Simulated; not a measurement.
# Timings for C13H30Si13: PBE, PBE0 and more

C13H30Si13 has 56 atoms, and is taken here with a charge of −1 and with spin multiplicity 2. A run at the PBE0-D4/def2-SVP level (566 basis functions) finished in 39 s, on one NVIDIA H100 GPU and 2 threads of an AMD EPYC 7R13 (Zen 3).

Neighbour distances: Si–C 1.89 to 1.91 Å, Si–H 1.51 Å, C–H 1.11 Å. Single points, run with an electronic-structure code. Settings: def2-SVP (566 functions); unrestricted; no search from other starts; density fitting. Each one ran with one NVIDIA H100 GPU and 2 threads of an AMD EPYC 7R13 (Zen 3).

| Method | Energy (hartree) | Wall time | Notes |
| --- | --- | --- | --- |
| PBE-D4 | −4273.20505 | 27 s | started from an earlier run |
| PBE0-D4 | −4273.68572 | 39 s |  |
| r²SCANh-D4 | −4275.13084 | 35 s | started from an earlier run |

No ratio to PBE-D4 is drawn for PBE0-D4 or r²SCANh-D4, because of different settings or a start from an earlier run. The highest filled level lies above zero in at least one run, where the extra charge is then held only by the finite basis.

The PBE0-D4 run was launched with `dft run in.yaml --threads 2 --pin off --events-out ev --progress --plain --max-ram 32768MiB --backend cuda --devices 0, --max-vram 18GiB`.

Times are wall-clock times, each measured once on a shared host, where other jobs can slow it. Other jobs may have used the GPU too. The times of the program are those of a development build of December 2026. The results hold for the settings shown, and need not be converged.
